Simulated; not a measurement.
# C3H3KO at 2 levels of theory: results, times and hardware

C3H3KO has 8 atoms, and is taken here as neutral and with spin multiplicity 1. A run at the r²SCAN-D4/def2-SVP level (95 basis functions) took 3.3 s, on 2 threads of an Intel Xeon at 2.5 GHz (Skylake/Cascade Lake). Every run below took under ten seconds.

Neighbour distances include: K–O 2.20 Å, K–C 2.52 to 2.88 Å, C–O 1.36 to 1.52 Å, C–C 1.31 to 1.42 Å. Single points, run with an electronic-structure code. Hardware for each run: 2 threads of an Intel Xeon at 2.5 GHz (Skylake/Cascade Lake).
- r²SCAN-D4 (def2-SVP, 95 functions; no search from other starts): 3.3 s; energy −790.80215 hartree, HOMO–LUMO gap 2.70 eV
- HF (STO-3G, 36 functions): 0.47 s; energy −780.73327 hartree

No cost ratio is given, since the runs differ in settings.

The r²SCAN-D4/def2-SVP run was launched with `dft run input.yaml --threads 2 --pin off --max-ram 4350MiB --events-out events.jsonl --progress --plain --runs-dir runs`.

Each time is the wall time of a single run on a shared host, where other jobs can slow it. The times of the program are those of a development build of December 2026. Unless noted, its times include a search for a lower state from other starts. Results belong to these settings; their convergence is not shown here.
